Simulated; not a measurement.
# C5H7OPS at 3 levels of theory: results, times and hardware

C5H7OPS (SMILES CSc1pcoc1C) has 15 atoms, and is taken here as neutral and with spin multiplicity 1. A run at the CCSD(T)/def2-SVP level (155 basis functions) finished in 47 s, on 4 threads of an Arm Neoverse V1.

Neighbour distances include: C–S 1.77 to 1.83 Å, C–P 1.71 to 1.81 Å, C–O 1.35 to 1.36 Å, C–C 1.37 to 1.49 Å. Single points, run with an electronic-structure code. Each run used 4 threads of an Arm Neoverse V1.

| Method | Basis | Energy (hartree) | Correlation energy (hartree) | Wall time | Notes |
| --- | --- | --- | --- | --- | --- |
| MP2 | def2-TZVPP (368 functions) | −1008.01100 | −1.37852 | 15 s | 16 frozen orbitals |
| CCSD(T) | def2-SVP (155 functions) | −1007.28633 | −1.21654 | 47 s | 16 frozen orbitals |

No ratio is drawn from the two times, since the runs differ in settings.

Another geometry was used too. Neighbour distances include: C–S 1.76 to 1.81 Å, C–P 1.71 to 1.78 Å, C–O 1.34 Å, C–C 1.37 to 1.49 Å. Single point, run with an electronic-structure code. Settings: def2-SVP (155 functions); no search from other starts. r²SCAN-D4 took 2.5 s on 4 threads of an Arm Neoverse V1. Result: energy −1008.85890 hartree.

The CCSD(T)/def2-SVP run was launched with `dft run input.yaml --threads 4 --pin off --max-ram 7830MiB --events-out events.jsonl --progress --plain --runs-dir runs`.

Times are wall-clock times, each measured once on a host shared with other jobs, which makes it rough. The times of the program are those of a development build of December 2026. Unless noted, its times include a search for a lower state from other starts. The results hold for the settings shown, and need not be converged.
